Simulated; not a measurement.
# C4H10Al at 2 levels of theory: results, times and hardware

C4H10Al (SMILES CC[CH2][Al+][CH3]) has 15 atoms, and is taken here with a charge of +1 and with spin multiplicity 3, which need not be its ground state. A run at the PBE0/def2-SVPD level (184 basis functions) took 20 s, on 2 threads of an Arm Neoverse V2.

Neighbour distances: Al–C 1.92 to 1.94 Å, C–C 1.53 to 1.55 Å, C–H 1.10 to 1.12 Å. Single point, computed with an electronic-structure code. Settings: def2-SVPD (184 functions); unrestricted. PBE0 took 20 s on 2 threads of an Arm Neoverse V2. Result: energy −399.94467 hartree.

Another geometry was used too. Neighbour distances: Al–C 1.96 to 1.99 Å, C–C 1.52 to 1.55 Å, C–H 1.09 to 1.11 Å. Single point, computed with an electronic-structure code. Settings: def2-SVP (124 functions); unrestricted; no search from other starts. r²SCAN-D4 took 6.0 s on 2 threads of an Arm Neoverse V2. Result: energy −400.12092 hartree.

The PBE0/def2-SVPD run was launched with `dft run input.yaml --threads 2 --pin off --max-ram 4350MiB --events-out events.jsonl --progress --plain --runs-dir runs`.

Each time is the wall time of a single run on a shared host, where other jobs can slow it. The times of the program are those of a development build of December 2026. Unless noted, its times include a search for a lower state from other starts. The results hold for the settings shown, and need not be converged.
